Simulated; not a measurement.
# Timings for Al2S2: PBE, CCSD(T) and more

Al2S2 has 4 atoms, and is taken here as neutral and with spin multiplicity 3, which need not be its ground state. A run at the CCSD(T)/def2-TZVPP level (168 basis functions) needed 24 s, on 2 threads of an Arm Neoverse V2, building on an earlier run. Every run below took under a minute.

Neighbour distances: Al–S 2.19 to 2.26 Å, Al–Al 2.55 Å. Single points, computed with an electronic-structure code. Settings: unrestricted; no search from other starts; started from an earlier run. Each one ran with 2 threads of an Arm Neoverse V2.

| Method | Basis | Energy (hartree) | Correlation energy (hartree) | Wall time | Notes |
| --- | --- | --- | --- | --- | --- |
| LDA | def2-TZVP (148 functions) | −1276.49445 | – | 3.1 s |  |
| PBE-D4 | def2-TZVP (148 functions) | −1280.71961 | – | 7.0 s |  |
| r²SCAN-D4 | def2-TZVP (148 functions) | −1281.21508 | – | 17 s |  |
| HF | def2-TZVP (148 functions) | −1279.00089 | – | 4.4 s |  |
| BHLYP-D4 | def2-TZVP (148 functions) | −1281.32703 | – | 9.0 s |  |
| HSE06-D4 | def2-TZVP (148 functions) | −1280.79404 | – | 11 s |  |
| PBE0-D4 | def2-TZVP (148 functions) | −1280.82005 | – | 9.5 s |  |
| MP2 | def2-TZVP (148 functions) | −1279.41112 | −0.41022 | 2.4 s | 20 frozen orbitals |
| RPA@PBE | def2-TZVP (148 functions) | −1279.70375 | −0.78844 | 4.6 s | 20 frozen orbitals |
| CCSD(T) | def2-TZVPP (168 functions) | −1279.49272 | −0.49149 | 24 s | 20 frozen orbitals |

No ratio to PBE-D4/def2-TZVP is drawn for the higher levels, because of different settings or a start from an earlier run.

The CCSD(T)/def2-TZVPP run was launched with `dft run in.yaml --threads 2 --pin off --events-out ev --progress --plain --max-ram 4352MiB`.

Times are wall-clock times, each measured once on a shared host, where other jobs can slow it. The program was a development build of December 2026, and later builds may differ in speed. Results belong to these settings; their convergence is not shown here.
